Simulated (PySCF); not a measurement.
How long does PBE0 take for C7H12Ge?

C7H12Ge (SMILES CC#C[CH]1CC[CH2][GeH2]1) has 20 atoms, and is taken here as neutral and with spin multiplicity 1. An NMR calculation at the PBE0/pcSseg-1 level (220 basis functions) needed 2.3 min in PySCF, on 1 thread of an Intel Xeon at 2.5 GHz.

Neighbour distances: Ge–C 1.97 to 2.00 Å, C–C 1.21 to 1.54 Å, Ge–H 1.54 Å, C–H 1.10 Å. NMR calculations, computed with PySCF 2.14.0 (with in-house routines). Settings: pcSseg-1 (220 functions); density fitting. Each one ran with 1 thread of an Intel Xeon at 2.5 GHz.

Method  Mean C shielding (ppm)  Mean H shielding (ppm)  HOMO–LUMO gap (eV)  Wall time  Notes
KT2     145.6                   29.01                   5.44                3.0 min
PBE0    146.1                   29.22                   7.53                2.3 min    also field gradients

No ratio is drawn from the two times, since the runs differ in settings.

Each time is the wall time of a single run on a shared host, where other jobs can slow it. The results hold for the settings shown, and need not be converged.
